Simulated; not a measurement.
Timings for AlSiSbH5OF: BLYP, CCSD(T) and more

AlSiSbH5OF has 10 atoms, and is taken here as neutral and with spin multiplicity 1. A run at the CCSD(T)/def2-TZVPP level (266 basis functions) took 6.8 min, on 4 threads of an Arm Neoverse V1. Every run below took under ten minutes.

Neighbour distances include: Al–Sb 2.67 Å, Sb–F 2.19 Å, Sb–O 1.94 Å, Al–F 1.83 Å. Single points, run with an electronic-structure code. Settings: core potential. Each run used 4 threads of an Arm Neoverse V1.

Method     Basis                       Energy (hartree)  Correlation energy (hartree)  HOMO–LUMO gap (eV)  Dipole (D)  Wall time  Notes
BLYP-D4    def2-TZVPP (266 functions)  −950.38359        –                             1.71                –           3.0 s
revPBE-D4  def2-TZVPP (266 functions)  −950.32216        –                             1.80                –           3.0 s
B97M-V     def2-TZVPP (266 functions)  −950.24628        –                             2.12                –           13 s
r²SCAN-D4  def2-TZVPP (266 functions)  −950.39548        –                             2.09                1.86        8.0 s      also forces
HSE06-D4   def2-TZVPP (266 functions)  −950.00140        –                             2.77                –           5.5 s
LC-ωPBE    def2-TZVPP (266 functions)  −950.18609        –                             8.12                –           4.0 s
PBE0-D4    def2-TZVPP (266 functions)  −950.02419        –                             3.53                –           4.9 s
B2PLYP     def2-TZVPP (266 functions)  −949.88434        –                             –                   –           9.5 s      16 frozen orbitals
MP2        def2-TZVP (216 functions)   −948.53217        −1.02333                      –                   –           3.8 s      16 frozen orbitals
RPA@PBE    def2-TZVPP (266 functions)  −949.05777        −1.63539                      –                   –           10 s       16 frozen orbitals
CCSD(T)    def2-TZVPP (266 functions)  −948.61045        −1.10050                      –                   –           6.8 min    16 frozen orbitals

On like hardware and at like settings, B2PLYP/def2-TZVPP took about 3.2 times as long as BLYP-D4/def2-TZVPP, RPA@PBE/def2-TZVPP about 3.3 times and CCSD(T)/def2-TZVPP about 130 times. No ratio to BLYP-D4/def2-TZVPP is drawn for r²SCAN-D4/def2-TZVPP or MP2/def2-TZVP, since the runs differ in settings.

The CCSD(T)/def2-TZVPP run was launched with:
    dft run in.yaml --threads 4 --pin off --events-out ev --progress --plain --max-ram 10444MiB

Each time is the wall time of a single run on a shared host, where other jobs can slow it. The times of the program are those of a development build of December 2026. Unless noted, its times include a search for a lower state from other starts. Results belong to these settings; their convergence is not shown here.
